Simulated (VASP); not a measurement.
# Timings for SnSe3: PBE and r²SCAN

The system is a crystal of composition SnSe3. A relaxation of cell and atoms at the r²SCAN level (4 atoms, 6×6×6 k mesh) needed 5.5 min in VASP, with 1 MPI rank on an Intel Xeon. Every run below took under ten minutes.

Starting cell: 4 atoms, space group Fm-3m, edges of 5.105 Å, angles of 60°, 23.52 Å³ per atom. Relaxations of cell and atoms, computed with VASP 6.6.1. Settings: a 6×6×6 k mesh; no spin polarisation.

| Method | Basis | Relaxed volume (Å³/atom) | Gap (eV) | Wall time | Hardware |
| --- | --- | --- | --- | --- | --- |
| PBE | PAW (Se, Sn_d), 500 eV | 22.37 | none | 1.7 min | 1 MPI rank, Intel Xeon Platinum 8259CL (Cascade Lake) |
| r²SCAN | PAW (Se, Sn_d), 550 eV | 22.09 | none | 5.5 min | 1 MPI rank, Intel Xeon |

No cost ratio is given, since the runs differ in hardware and settings. The time of r²SCAN includes a first relaxation with PBE, which took 51 s.

Each step of the r²SCAN run was launched with `mpirun -np 1 vasp_std > vasp.out`.

Each time is the wall time of a single run on a host shared with other jobs, which makes it rough. The results hold for the settings shown, and need not be converged.
